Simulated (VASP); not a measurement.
# MnAu2O2: results and run times by method

The system is a slab of composition MnAu2O2. A run at the r²SCAN level (5 atoms, 7×7×1 k mesh) took 9.3 min in VASP, with 1 MPI rank on an Intel Xeon Platinum 8488C (Sapphire Rapids).

Cell: 5 atoms, edges of 2.931, 3.163 and 21.127 Å, angles of 90°, 90° and 117.6°. Single points with forces, stress and populations, run with VASP 6.6.1. Settings: plane waves to 520 eV with PAW (Au, Mn_pv, O); spin-polarised.

| Method | k mesh | Gap (eV) | Largest force (eV/Å) | Net moment (μB) | Wall time | Hardware |
| --- | --- | --- | --- | --- | --- | --- |
| PBE | 10×10×1 | none | 1.870 | 3.28 | 20 min | 1 MPI rank, AMD EPYC 7R43 (Zen 3) |
| r²SCAN | 7×7×1 | none | 1.651 | 3.45 | 9.3 min | 1 MPI rank, Intel Xeon Platinum 8488C (Sapphire Rapids) |

No cost ratio is given, since the runs differ in hardware and settings. The forces show that the atoms are well away from equilibrium.

The r²SCAN run was launched with `mpirun -np 1 vasp_std > vasp.out`.

Times are wall-clock times, each measured once on a shared host, where other jobs can slow it. The results hold for the settings shown, and need not be converged.
